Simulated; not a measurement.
Timings for CH4BGaO2: HF and B3LYP

CH4BGaO2 has 9 atoms, and is taken here with a charge of +1 and with spin multiplicity 2. A run at the B3LYP/6-31G* level (103 basis functions) took 29 s, on 1 thread of an Arm Neoverse V1.

Neighbour distances include: Ga–O 1.78 Å, Ga–C 2.05 Å, Ga–B 2.11 Å, C–O 1.46 Å. Single points, run with an electronic-structure code. Settings: unrestricted. Each run used 1 thread of an Arm Neoverse V1.

Method  Basis                   Energy (hartree)  Wall time
HF      STO-3G (42 functions)   −2112.59449       4.2 s
B3LYP   6-31G* (103 functions)  −2140.11858       29 s

No cost ratio is given, since the runs differ in settings.

The B3LYP/6-31G* run was launched with:
    dft run molecule.yaml --threads 1 --pin off --max-ram 2610MiB --events-out events.jsonl --progress --plain --runs-dir runs

Times are wall-clock times, each measured once on a shared host, where other jobs can slow it. The program was a development build of December 2026, and later builds may differ in speed. Unless noted, its times include a search for a lower state from other starts. Results belong to these settings; their convergence is not shown here.
